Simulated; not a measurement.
How long does CCSD(T) take for AgNH3?

AgNH3 has 5 atoms, and is taken here with a charge of +1 and with spin multiplicity 1. A run at the CCSD(T)/def2-TZVPPD level (144 basis functions) finished in 10 s, on 2 threads of an Arm Neoverse V1. Every run below took under a minute.

Neighbour distances: Ag–N 2.18 Å, N–H 1.02 Å. Single points, run with an electronic-structure code. Settings: core potential. Each one ran with 2 threads of an Arm Neoverse V1.

Method     Basis                        Energy (hartree)  Correlation energy (hartree)  HOMO–LUMO gap (eV)  Wall time  Notes
PBE-D4     def2-TZVPPD (144 functions)  −203.28609        –                             –                   1.1 s
revPBE-D4  def2-TZVPPD (144 functions)  −203.39397        –                             –                   1.2 s
B97M-V     def2-TZVPPD (144 functions)  −203.32438        –                             –                   6.0 s
r²SCAN-D4  def2-TZVPPD (144 functions)  −203.35940        –                             –                   2.5 s
HSE06-D4   def2-TZVPPD (144 functions)  −203.27447        –                             –                   1.7 s
PBE0-D4    def2-TZVPPD (144 functions)  −203.27843        –                             6.27                1.4 s
ωB97M-V    def2-TZVPPD (144 functions)  −203.25585        –                             –                   5.5 s
B2PLYP     def2-TZVPPD (144 functions)  −203.21858        –                             –                   2.9 s      1 frozen orbital
MP2        def2-QZVPPD (250 functions)  −203.12753        −0.96778                      –                   6.0 s      1 frozen orbital
CCSD(T)    def2-TZVPPD (144 functions)  −203.03775        −0.88202                      –                   10 s       1 frozen orbital

With matching settings and hardware, ωB97M-V/def2-TZVPPD took about 5.0 times as long as PBE-D4/def2-TZVPPD, B2PLYP/def2-TZVPPD about 2.6 times and CCSD(T)/def2-TZVPPD about 9.1 times. No ratio to PBE-D4/def2-TZVPPD is drawn for MP2/def2-QZVPPD, since the runs differ in settings.

The CCSD(T)/def2-TZVPPD run was launched with:
    dft run in.yaml --threads 2 --pin off --events-out ev --progress --plain --max-ram 5222MiB

Times are wall-clock times, each measured once on a shared host, where other jobs can slow it. The program was a development build of December 2026, and later builds may differ in speed. Unless noted, its times include a search for a lower state from other starts. Results belong to these settings; their convergence is not shown here.
